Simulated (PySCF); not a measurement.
# C7H14BF: results and run times by method

C7H14BF (SMILES CB1CCCC(CF)C1) has 23 atoms, and is taken here as neutral and with spin multiplicity 1. A run at the B3LYP/def2-SVP level (196 basis functions) finished in 15 s in PySCF, on 1 thread of an AMD EPYC 7B13 (Zen 3). Every run below took under a minute.

Neighbour distances: C–F 1.38 Å, C–C 1.53 to 1.54 Å, B–C 1.57 to 1.58 Å, C–H 1.09 to 1.10 Å. NMR calculation, computed with PySCF 2.14.0 (with in-house routines). Settings: pcSseg-1 (223 functions); density fitting; continuum solvent, acetone. WP04 took 40 s on 1 thread of an AMD EPYC 7B13 (Zen 3). Result: mean C shielding 136.4 ppm, mean H shielding 30.19 ppm, HOMO–LUMO gap 7.02 eV.

The geometry is the same as above. Single point, computed with PySCF 2.14.0 (with in-house routines). Settings: def2-SVP (196 functions); density fitting; continuum solvent, acetone. B3LYP took 15 s on 1 thread of an AMD EPYC 7B13 (Zen 3). Result: energy −399.59801 hartree, HOMO–LUMO gap 7.26 eV, dipole 1.99 D.

Each time is the wall time of a single run on a host shared with other jobs, which makes it rough. Results belong to these settings; their convergence is not shown here.
